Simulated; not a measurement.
# BGeNH5OCl: results and run times by method

BGeNH5OCl (SMILES OB(Cl)[NH][GeH3]) has 10 atoms, and is taken here as neutral and with spin multiplicity 1. A run at the CCSD(T)/def2-TZVPP level (253 basis functions) finished in 3.4 min, on 4 threads of an Arm Neoverse V2.

Neighbour distances include: Ge–N 1.86 Å, B–Cl 1.78 Å, B–O 1.36 Å, B–N 1.40 Å. Single points, run with an electronic-structure code. Each one ran with 4 threads of an Arm Neoverse V2.

| Method | Basis | Energy (hartree) | Correlation energy (hartree) | HOMO–LUMO gap (eV) | Dipole (D) | Wall time | Notes |
| --- | --- | --- | --- | --- | --- | --- | --- |
| BLYP-D4 | def2-TZVPP (253 functions) | −2695.28300 | – | 5.72 | – | 1.9 s |  |
| revPBE-D4 | def2-TZVPP (253 functions) | −2694.98610 | – | 5.88 | – | 1.9 s |  |
| B97M-V | def2-TZVPP (253 functions) | −2694.74091 | – | 6.46 | – | 8.0 s |  |
| r²SCAN-D4 | def2-TZVPP (253 functions) | −2695.14365 | – | 6.68 | 3.48 | 4.7 s | also forces |
| BHLYP-D4 | def2-TZVPP (253 functions) | −2695.17559 | – | 10.00 | – | 3.2 s |  |
| HSE06-D4 | def2-TZVPP (253 functions) | −2694.66127 | – | 7.28 | – | 3.2 s |  |
| PBE0-D4 | def2-TZVPP (253 functions) | −2694.67705 | – | 8.05 | – | 2.9 s |  |
| B2PLYP | def2-TZVPP (253 functions) | −2694.64953 | – | – | – | 5.5 s | 17 frozen orbitals |
| MP2 | def2-QZVPP (480 functions) | −2693.39166 | −1.32026 | – | – | 21 s | 17 frozen orbitals |
| RPA@PBE | def2-TZVPP (253 functions) | −2693.52249 | −1.58718 | – | – | 4.8 s | 17 frozen orbitals |
| CCSD(T) | def2-TZVPP (253 functions) | −2693.08029 | −1.07138 | – | – | 3.4 min | 17 frozen orbitals |

With matching settings and hardware, B2PLYP/def2-TZVPP took about 2.8 times as long as BLYP-D4/def2-TZVPP, RPA@PBE/def2-TZVPP about 2.5 times and CCSD(T)/def2-TZVPP about 100 times. No ratio to BLYP-D4/def2-TZVPP is drawn for r²SCAN-D4/def2-TZVPP or MP2/def2-QZVPP, since the runs differ in settings.

The CCSD(T)/def2-TZVPP run was launched with `dft run in.yaml --threads 4 --pin off --events-out ev --progress --plain --max-ram 10444MiB`.

Each time is the wall time of a single run on a shared host, where other jobs can slow it. The program was a development build of December 2026, and later builds may differ in speed. Unless noted, its times include a search for a lower state from other starts. Results belong to these settings; their convergence is not shown here.
